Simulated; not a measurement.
# AlSiH2S at 2 levels of theory: results, times and hardware

AlSiH2S (SMILES [SiH][AlH][S-]) has 5 atoms, and is taken here with a charge of −1 and with spin multiplicity 1. A run at the r²SCAN-D4/def2-SVPD level (91 basis functions) finished in 2.2 s, on 1 thread of an Arm Neoverse V2. Every run below took under ten seconds.

Neighbour distances: Al–S 2.11 Å, Al–Si 2.38 Å, Si–H 1.53 Å, Al–H 1.64 Å. Single points, computed with an electronic-structure code. Each one ran with 1 thread of an Arm Neoverse V2.
- r²SCAN-D4 (def2-SVPD, 91 functions; no search from other starts): 2.2 s; energy −930.98729 hartree
- HF (STO-3G, 29 functions): 0.12 s; energy −918.68225 hartree

No cost ratio is given, since the runs differ in settings.

The r²SCAN-D4/def2-SVPD run was launched with `dft run input.yaml --threads 1 --pin off --max-ram 2610MiB --events-out events.jsonl --progress --plain --runs-dir runs`.

Each time is the wall time of a single run on a shared host, where other jobs can slow it. The program was a development build of December 2026, and later builds may differ in speed. Unless noted, its times include a search for a lower state from other starts. The results hold for the settings shown, and need not be converged.
